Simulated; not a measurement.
# The cost of calculations on Ru5PdSi

The system is a crystal of composition Ru5PdSi. A run at the r²SCAN level (7 atoms, 8×8×6 k mesh) took 1.8 min, on 1 thread of an Intel Xeon at 2.5 GHz (Skylake/Cascade Lake). Every run below took under five minutes.

Cell: 7 atoms, space group P4/mmm, edges of 3.945, 3.945 and 6.499 Å, angles of 90°, 14.45 Å³ per atom. Single points with forces and stress, run with an electronic-structure code. Settings: no spin polarisation. Each one ran with 1 thread of an Intel Xeon at 2.5 GHz (Skylake/Cascade Lake).
- PBE (plane waves to 420 eV with PAW; 6×6×4 mesh): 21 s; no gap, pressure 0.2 GPa, largest force 0.014 eV/Å
- r²SCAN (plane waves to 500 eV with PAW; 8×8×6 mesh): 1.8 min; no gap, pressure −5.4 GPa, largest force 0.047 eV/Å

No ratio is drawn from the two times, since the runs differ in settings.

The r²SCAN run was launched with `dft run input.yaml --threads 1 --pin off --max-ram 2560MiB --backend cpu --events-out ev --progress --plain --runs-dir out`.

Each time is the wall time of a single run on a host shared with other jobs, which makes it rough. The program was a development build of December 2026, and later builds may differ in speed. Results belong to these settings; their convergence is not shown here.
